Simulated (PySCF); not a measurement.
C9H9F: results and run times by method

C9H9F (SMILES Fc1cccc(C2CC2)c1) has 19 atoms, and is taken here as neutral and with spin multiplicity 1. An NMR calculation at the PBE0/pcSseg-1 level (215 basis functions) finished in 61 s in PySCF, on 1 thread of an Intel Xeon at 2.5 GHz.

Neighbour distances: C–F 1.33 Å, C–C 1.39 to 1.51 Å, C–H 1.09 Å. NMR calculations, computed with PySCF 2.14.0 (with in-house routines). Settings: pcSseg-1 (215 functions); density fitting. Each run used 1 thread of an Intel Xeon at 2.5 GHz.

Method   Mean C shielding (ppm)  Mean H shielding (ppm)  HOMO–LUMO gap (eV)  Wall time  Notes
PBE0     88.3                    27.48                   6.37                61 s       continuum solvent, chloroform
ωB97X-D  87.8                    27.74                   9.82                1.8 min

No ratio is drawn from the two times, since the runs differ in settings.

Each time is the wall time of a single run on a shared host, where other jobs can slow it. Results belong to these settings; their convergence is not shown here.
